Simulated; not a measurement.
CH2Cl2Si: results and run times by method

CH2Cl2Si (SMILES ClC=[SiH]Cl) has 6 atoms, and is taken here as neutral and with spin multiplicity 1. A run at the CCSD(T)/def2-TZVPP level (185 basis functions) finished in 32 s, on 2 threads of an Intel Xeon Platinum 8259CL (Cascade Lake).

Neighbour distances include: Si–Cl 2.02 Å, C–Cl 1.71 Å, Si–C 1.70 Å, Si–H 1.47 Å. Single points, run with an electronic-structure code. Settings: def2-TZVPP (185 functions). Hardware for each run: 2 threads of an Intel Xeon Platinum 8259CL (Cascade Lake).

Method     Energy (hartree)  Correlation energy (hartree)  HOMO–LUMO gap (eV)  Wall time  Notes
PBE-D4     −1248.67436       –                             –                   2.0 s
r²SCAN-D4  −1249.13275       –                             –                   3.8 s
B3LYP-D4   −1249.30116       –                             –                   3.0 s
PBE0-D4    −1248.77394       –                             4.99                3.2 s
ωB97M-V    −1249.15786       –                             –                   8.0 s
CCSD(T)    −1247.72879       −0.73570                      –                   32 s       16 frozen orbitals

At the same numerical settings on the same kind of machine, r²SCAN-D4 took about 1.9 times as long as PBE-D4, ωB97M-V about 3.9 times and CCSD(T) about 15 times.

The CCSD(T) run was launched with:
    dft run in.yaml --threads 2 --pin off --events-out ev --progress --plain --max-ram 4352MiB

Times are wall-clock times, each measured once on a shared host, where other jobs can slow it. The times of the program are those of a development build of December 2026. Unless noted, its times include a search for a lower state from other starts. Results belong to these settings; their convergence is not shown here.
